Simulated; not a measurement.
# How long does PBE0 take for C11H22O?

C11H22O has 34 atoms, and is taken here with a charge of +1 and with spin multiplicity 2. A run at the PBE0-D4/def2-SVP level (278 basis functions) took 30 s, on 4 threads of an Arm Neoverse V1. Every run below took under a minute.

Neighbour distances: C–O 1.41 Å, C–C 1.34 to 1.54 Å, O–H 0.97 Å, C–H 1.09 to 1.11 Å. Single points, run with an electronic-structure code. Settings: def2-SVP (278 functions); unrestricted; no search from other starts. Each one ran with 4 threads of an Arm Neoverse V1.
- PBE-D4 (started from an earlier run): 12 s; energy −506.28091 hartree
- B97M-V (started from an earlier run): 46 s; energy −506.90922 hartree
- PBE0-D4: 30 s; energy −506.34224 hartree

No ratio to PBE-D4 is drawn for B97M-V or PBE0-D4, because of different settings or a start from an earlier run.

The PBE0-D4 run was launched with `dft run in.yaml --threads 4 --pin off --events-out ev --progress --plain --max-ram 6963MiB`.

Each time is the wall time of a single run on a host shared with other jobs, which makes it rough. The program was a development build of December 2026, and later builds may differ in speed. The results hold for the settings shown, and need not be converged.
